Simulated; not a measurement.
What PBE and RPA@PBE cost for C4CrN4Se4

C4CrN4Se4 has 13 atoms, and is taken here with a charge of −2 and with spin multiplicity 1. A run at the RPA@PBE/def2-TZVP level (485 basis functions) needed 33 s, on one NVIDIA H100 GPU and 2 threads of an AMD EPYC 7R13 (Zen 3), building on an earlier run. Every run below took under a minute.

Neighbour distances: C–Se 1.78 Å, Cr–N 1.85 to 1.86 Å, C–N 1.20 Å. Single points, computed with an electronic-structure code. Settings: def2-TZVP (485 functions); no search from other starts; started from an earlier run. Each run used one NVIDIA H100 GPU and 2 threads of an AMD EPYC 7R13 (Zen 3).

Method      Energy (hartree)  Correlation energy (hartree)  HOMO–LUMO gap (eV)  Wall time  Notes
PBE-D4      −11020.42944      –                             0.83                4.4 s      density fitting
r²SCAN-D4   −11022.21871      –                             1.27                4.9 s      density fitting
HF          −11012.19487      –                             10.32               4.3 s      density fitting
PBE0-D4     −11020.68206      –                             3.46                4.4 s      density fitting
r²SCANh-D4  −11022.14741      –                             2.27                6.5 s      density fitting
B2PLYP      −11020.48329      –                             –                   6.5 s      49 frozen orbitals; density fitting
MP2         −11015.06999      −2.87469                      –                   11 s       49 frozen orbitals
RPA@PBE     −11016.26032      −4.41693                      –                   33 s       49 frozen orbitals

No ratio to PBE-D4 is drawn for the higher levels, because of different settings or a start from an earlier run. The highest filled level lies above zero in at least one run, where the extra charge is then held only by the finite basis.

The RPA@PBE run was launched with:
    dft run in.yaml --threads 2 --pin off --events-out ev --progress --plain --max-ram 22528MiB --backend cuda --devices 0, --max-vram 18GiB

Each time is the wall time of a single run on a shared host, where other jobs can slow it. Other jobs may have used the GPU too. The program was a development build of December 2026, and later builds may differ in speed. The results hold for the settings shown, and need not be converged.
